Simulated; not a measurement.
# LiH3SO5 at 2 levels of theory: results, times and hardware

The system is a periodic cell of composition LiH3SO5. A run at the r²SCAN level (40 atoms, 3×3×5 k mesh) took 3.1 min, on 1 thread of an Arm Neoverse V2.

Starting cell: 40 atoms, space group Pna2_1, edges of 8.778, 9.130 and 5.280 Å, angles of 90°, 10.58 Å³ per atom. Relaxation of the atoms, run with an electronic-structure code. Further output: populations and field gradients. Settings: plane waves to 420 eV with PAW; a 3×3×5 k mesh; no spin polarisation. PBE took 12 min on 1 thread of an Arm Neoverse V2. Result: gap 5.71 eV.

Cell: 40 atoms, space group Pna2_1, edges of 8.778, 9.130 and 5.280 Å, angles of 90°, 10.58 Å³ per atom. Single point with forces, stress, populations and field gradients, computed with an electronic-structure code. Settings: plane waves to 500 eV with PAW; a 3×3×5 k mesh; no spin polarisation. r²SCAN took 3.1 min on 1 thread of an Arm Neoverse V2. Result: gap 6.29 eV, pressure −2.8 GPa, largest force 0.736 eV/Å.

The forces show that the atoms are well away from equilibrium.

The r²SCAN run was launched with `dft run input.yaml --threads 1 --pin off --max-ram 3072MiB --backend cpu --events-out ev --progress --plain --runs-dir out`.

Each time is the wall time of a single run on a shared host, where other jobs can slow it. The program was a development build of December 2026, and later builds may differ in speed. Gaps are read on the k mesh, which can miss the band edges. The results hold for the settings shown, and need not be converged.
